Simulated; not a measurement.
# How long does CCSD(T) take for C7H16O?

C7H16O (SMILES CCCCC(O)CC) has 24 atoms, and is taken here as neutral and with spin multiplicity 1. A run at the CCSD(T)/def2-TZVPP level (472 basis functions) needed 41 s, on one NVIDIA H100 GPU and 4 threads of an AMD EPYC 7R13 (Zen 3). Every run below took under a minute.

Neighbour distances: C–O 1.42 Å, C–C 1.52 Å, O–H 0.96 Å, C–H 1.09 to 1.10 Å. Single points, computed with an electronic-structure code. Each one ran with one NVIDIA H100 GPU and 4 threads of an AMD EPYC 7R13 (Zen 3).

| Method | Basis | Energy (hartree) | Correlation energy (hartree) | HOMO–LUMO gap (eV) | Dipole (D) | Wall time | Notes |
| --- | --- | --- | --- | --- | --- | --- | --- |
| LDA | def2-TZVPP (472 functions) | −348.57590 | – | 6.21 | – | 3.7 s |  |
| revPBE-D4 | def2-TZVPP (472 functions) | −351.68529 | – | 6.26 | – | 4.4 s |  |
| B97M-V | def2-TZVPP (472 functions) | −351.73265 | – | 6.94 | – | 6.0 s |  |
| r²SCAN-D4 | def2-TZVPP (472 functions) | −351.53553 | – | 7.28 | 1.53 | 6.5 s | also forces |
| HSE06-D4 | def2-TZVPP (472 functions) | −351.31413 | – | 7.90 | – | 6.0 s |  |
| PBE0-D4 | def2-TZVPP (472 functions) | −351.33666 | – | 8.68 | – | 4.5 s |  |
| ωB97X-V | def2-TZVPP (472 functions) | −351.64828 | – | 13.04 | – | 5.5 s |  |
| PBE-QIDH | def2-TZVPP (472 functions) | −351.27955 | – | – | – | 6.0 s | 8 frozen orbitals |
| MP2 | def2-QZVPP (936 functions) | −350.97974 | −1.57054 | – | – | 9.0 s | 8 frozen orbitals |
| RPA@PBE | def2-TZVPP (472 functions) | −351.76062 | −2.44477 | – | – | 9.0 s | 8 frozen orbitals |
| CCSD(T) | def2-TZVPP (472 functions) | −351.00667 | −1.61395 | – | – | 41 s | 8 frozen orbitals |

No ratio to LDA/def2-TZVPP is drawn for the higher levels, because of different settings or a GPU on a shared host.

The CCSD(T)/def2-TZVPP run was launched with `dft run in.yaml --threads 4 --pin off --events-out ev --progress --plain --max-ram 66560MiB --backend cuda --devices 0, --max-vram 37GiB`.

Each time is the wall time of a single run on a shared host, where other jobs can slow it. Other jobs may have used the GPU too. The program was a development build of December 2026, and later builds may differ in speed. Unless noted, its times include a search for a lower state from other starts. Results belong to these settings; their convergence is not shown here.
